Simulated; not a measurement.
What PBE and r²SCAN cost for Hf3H4

The system is a crystal of composition Hf3H4. A run at the r²SCAN level (7 atoms, 14×14×14 k mesh) took 2.3 min, on 1 thread of an Arm Neoverse V1.

Cell: 7 atoms, space group I4/mmm, edges of 7.470 Å, angles of 154.5°, 154.5° and 36.4°, 11.03 Å³ per atom. Single points with forces and stress, computed with an electronic-structure code. Settings: a 14×14×14 k mesh; no spin polarisation. Each one ran with 1 thread of an Arm Neoverse V1.

Method  Basis        Gap (eV)  Pressure (GPa)  Largest force (eV/Å)  Wall time  Notes
PBE     PAW, 420 eV  none      0.0             0.004                 4.7 min    also bands on a path, DOS, Bader charges, populations and fields on a grid
r²SCAN  PAW, 500 eV  none      −2.0            0.058                 2.3 min

No cost ratio is given, since the runs differ in settings.

The r²SCAN run was launched with:
    dft run input.yaml --threads 1 --pin off --max-ram 2560MiB --backend cpu --events-out ev --progress --plain --runs-dir out

Each time is the wall time of a single run on a host shared with other jobs, which makes it rough. The times of the program are those of a development build of December 2026. The results hold for the settings shown, and need not be converged.
